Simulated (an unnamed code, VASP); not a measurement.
The cost of calculations on SnSiHF

The system is a slab of composition SnSiHF. A run at the HSE06 level (4 atoms, 6×6×1 k mesh) finished in 3.3 min in the unnamed code, on 4 threads of an Arm Neoverse V2.

Cell: 4 atoms, edges of 4.353, 4.353 and 31.805 Å, angles of 90°, 90° and 120°. Single points with forces and stress, computed with the unnamed code. Settings: no spin polarisation.

Method  Basis        k mesh   Gap (eV)  Largest force (eV/Å)  Wall time  Hardware                    Notes
PBE     PAW, 420 eV  6×6×1    0.95      0.538                 2.8 s      4 threads, Arm Neoverse V1
r²SCAN  PAW, 500 eV  12×12×1  1.21      0.007                 16 s       4 threads, Arm Neoverse V2  also bands on a path
HF      PAW, 420 eV  6×6×1    6.79      0.842                 5.4 min    4 threads, Arm Neoverse V2  also bands on a path and fields on a grid
HSE06   PAW, 420 eV  6×6×1    1.62      0.121                 3.3 min    4 threads, Arm Neoverse V2  also bands on a path and fields on a grid
PBE0    PAW, 420 eV  6×6×1    2.24      0.117                 3.4 min    4 threads, Arm Neoverse V2  also bands on a path and fields on a grid

At the same numerical settings on the same kind of machine, PBE0 took about 0.63 times as long as HF. A ratio under one can come from fewer iterations or a quieter host. From PBE to HSE06 the gap goes from 0.95 to 1.62 eV.

The starting cell is the same as above. Relaxation of the atoms and part of the cell, computed with the unnamed code. Settings: plane waves to 420 eV with PAW; a 6×6×1 k mesh; no spin polarisation. HSE06 took 8.8 min on 4 threads of an Arm Neoverse V2. Result: gap 1.63 eV.

The cell is the same as at the start above. Single points with forces and stress, run with VASP 6.6.1. Settings: no spin polarisation.

Method  Basis                         k mesh   Gap (eV)  Largest force (eV/Å)
PBE     PAW (F, H, Si, Sn_d), 520 eV  12×12×1  0.95      0.709
r²SCAN  PAW (F, H, Si, Sn_d), 580 eV  12×12×1  1.20      0.248
HSE06   PAW (F, H, Si, Sn_d), 520 eV  6×6×1    1.61      0.099

r²SCAN and HSE06 include a first step with PBE.

Another structure of this composition, at the start: 4 atoms, edges of 4.397, 4.397 and 31.805 Å, angles of 90°, 90° and 120°. Relaxations of the atoms and part of the cell, computed with the unnamed code. Settings: a 6×6×1 k mesh; no spin polarisation. Hardware for each run: 4 threads of an Arm Neoverse V2.

Method  Basis        Gap (eV)  Wall time
PBEsol  PAW, 420 eV  0.92      13 s
r²SCAN  PAW, 500 eV  1.21      34 s

No ratio is drawn from the two times, since the runs differ in settings.

The HSE06 (unnamed code, single point) run was launched with:
    dft run input.yaml --threads 4 --pin off --max-ram 5529MiB --backend cpu --events-out ev --progress --plain --runs-dir out

Times are wall-clock times, each measured once on a shared host, where other jobs can slow it. The times of the unnamed code are those of a development build of December 2026. Gaps lie between the cell's highest filled and lowest empty level on the k mesh. Results belong to these settings; their convergence is not shown here.
